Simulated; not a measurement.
How long does r²SCAN take for C2H5KOSn?

C2H5KOSn has 10 atoms, and is taken here as neutral and with spin multiplicity 1. A run at the r²SCAN-D4/def2-SVP level (117 basis functions) finished in 3.6 s, on 2 threads of an Arm Neoverse V1. Every run below took under ten seconds.

Neighbour distances include: K–Sn 3.23 Å, Sn–O 2.32 Å, Sn–C 2.25 Å, K–O 2.27 Å. Single points, computed with an electronic-structure code. Each run used 2 threads of an Arm Neoverse V1.

Method     Basis                     Energy (hartree)  Wall time  Notes
r²SCAN-D4  def2-SVP (117 functions)  −968.44086        3.6 s      no search from other starts; core potential
HF         STO-3G (60 functions)     −6707.87864       0.72 s

No ratio is drawn from the two times, since the runs differ in settings.

The r²SCAN-D4/def2-SVP run was launched with:
    dft run input.yaml --threads 2 --pin off --max-ram 4350MiB --events-out events.jsonl --progress --plain --runs-dir runs

Times are wall-clock times, each measured once on a shared host, where other jobs can slow it. The program was a development build of December 2026, and later builds may differ in speed. Unless noted, its times include a search for a lower state from other starts. The results hold for the settings shown, and need not be converged.
